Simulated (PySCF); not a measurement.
# How long does PBE0 take for C2H3F?

C2H3F (SMILES C[C]=[F+]) has 6 atoms, and is taken here with a charge of +1 and with spin multiplicity 2. A run at the PBE0-D3(BJ)/def2-TZVP level (111 basis functions) took 4.3 s in PySCF, on 1 thread of an Arm Neoverse N1. Every run below took under a minute.

Neighbour distances: C–F 1.22 Å, C–C 1.42 Å, C–H 1.10 to 1.12 Å. Single points, computed with PySCF 2.14.0 (with in-house routines). Settings: def2-TZVP (111 functions); unrestricted; density fitting. Hardware for each run: 1 thread of an Arm Neoverse N1.

| Method | Energy (hartree) | Wall time |
| --- | --- | --- |
| BP86-D3(BJ) | −177.49436 | 5.8 s |
| M06-L | −177.47058 | 14 s |
| HF | −176.59737 | 1.4 s |
| PBE0-D3(BJ) | −177.30296 | 4.3 s |

On like hardware and at like settings, PBE0-D3(BJ) took about 0.75 times as long as BP86-D3(BJ). A ratio under one can come from fewer iterations or a quieter host. No ratio to BP86-D3(BJ) is drawn for M06-L, since the runs differ in settings.

Times are wall-clock times, each measured once on a shared host, where other jobs can slow it. Results belong to these settings; their convergence is not shown here.
